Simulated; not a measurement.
# What PBE and r²SCAN cost for CsH

The system is a crystal of composition CsH. A relaxation of cell and atoms at the r²SCAN level (8 atoms, 2×6×6 k mesh) took 4.8 min, on 1 thread of a virtual AMD Turin (Zen 5).

Starting cell: 8 atoms, space group Pnma, edges of 11.644, 4.071 and 4.796 Å, angles of 90°, 28.42 Å³ per atom. Relaxation of cell and atoms, run with an electronic-structure code. Settings: plane waves to 500 eV with PAW; a 2×6×6 k mesh; no spin polarisation. r²SCAN took 4.8 min on 1 thread of a virtual AMD Turin (Zen 5). Result: relaxed volume 32.47 Å³/atom, gap 2.68 eV.

Starting cell: 8 atoms, space group Pnma, edges of 7.928, 5.076 and 6.246 Å, angles of 90°, 31.42 Å³ per atom. Relaxation of cell and atoms, computed with an electronic-structure code. Settings: plane waves to 420 eV with PAW; a 2×3×2 k mesh; no spin polarisation. PBE took 29 s on 1 thread of an Arm Neoverse V1. Result: relaxed volume 30.51 Å³/atom, gap 2.70 eV.

The r²SCAN run was launched with `dft run input.yaml --threads 1 --pin off --max-ram 3072MiB --backend cpu --events-out ev --progress --plain --runs-dir out`.

Each time is the wall time of a single run on a shared host, where other jobs can slow it. The program was a development build of December 2026, and later builds may differ in speed. Gaps are read on the k mesh, which can miss the band edges. Results belong to these settings; their convergence is not shown here.
